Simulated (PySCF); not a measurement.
# The cost of calculations on C11H17ClSSi

C11H17ClSSi (SMILES CCCCS[Si](C)(Cl)c1ccccc1) has 31 atoms, and is taken here as neutral and with spin multiplicity 1. An NMR calculation at the PBE0/pcSseg-2 level (763 basis functions) needed 74 s in PySCF, on 2 threads of an Intel Xeon 6975P-C (Granite Rapids).

Neighbour distances include: Si–Cl 2.09 Å, Si–S 2.13 Å, C–S 1.83 Å, Si–C 1.86 to 1.87 Å. NMR calculations, computed with PySCF 2.14.0 (with in-house routines). Settings: pcSseg-2 (763 functions); density fitting. Hardware for each run: 2 threads of an Intel Xeon 6975P-C (Granite Rapids).

| Method | Mean C shielding (ppm) | Mean H shielding (ppm) | HOMO–LUMO gap (eV) | Wall time |
| --- | --- | --- | --- | --- |
| KT3 | 98.8 | 28.23 | 4.13 | 37 s |
| PBE0 | 95.6 | 28.08 | 6.04 | 74 s |

No cost ratio is given, since the runs differ in settings.

Times are wall-clock times, each measured once on a host shared with other jobs, which makes it rough. The results hold for the settings shown, and need not be converged.
